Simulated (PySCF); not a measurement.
# What ωB97X and CAM-B3LYP cost for C2O4Tm

C2O4Tm has 7 atoms, and is taken here as neutral and with spin multiplicity 1. A run at the CAM-B3LYP level (115 basis functions) finished in 7.6 s in PySCF, on 2 threads of an Arm Neoverse V2, building on an earlier run. Every run below took under ten seconds.

Neighbour distances: Tm–O 2.15 Å, Tm–C 3.02 Å, C–O 1.20 to 1.32 Å, C–C 1.58 Å. Single points with forces, computed with PySCF 2.14.0. Settings: Tm lcecp-0-SVP with ECP59, O def2-SVP, C def2-SVP (115 functions); density fitting; 13 f electrons in the core, outside the multiplicity; started from an earlier run. Hardware for each run: 2 threads of an Arm Neoverse V2.

| Method | Energy (hartree) | HOMO–LUMO gap (eV) | Dipole (D) | Wall time |
| --- | --- | --- | --- | --- |
| CAM-B3LYP | −409.23285 | 5.14 | 14.88 | 7.6 s |
| ωB97X | −409.32438 | 7.27 | 15.39 | 7.5 s |

No ratio is drawn from the two times, because of a start from an earlier run.

The CAM-B3LYP run was launched with `OMP_NUM_THREADS=2 python run.py`.

Times are wall-clock times, each measured once on a host shared with other jobs, which makes it rough. Results belong to these settings; their convergence is not shown here.
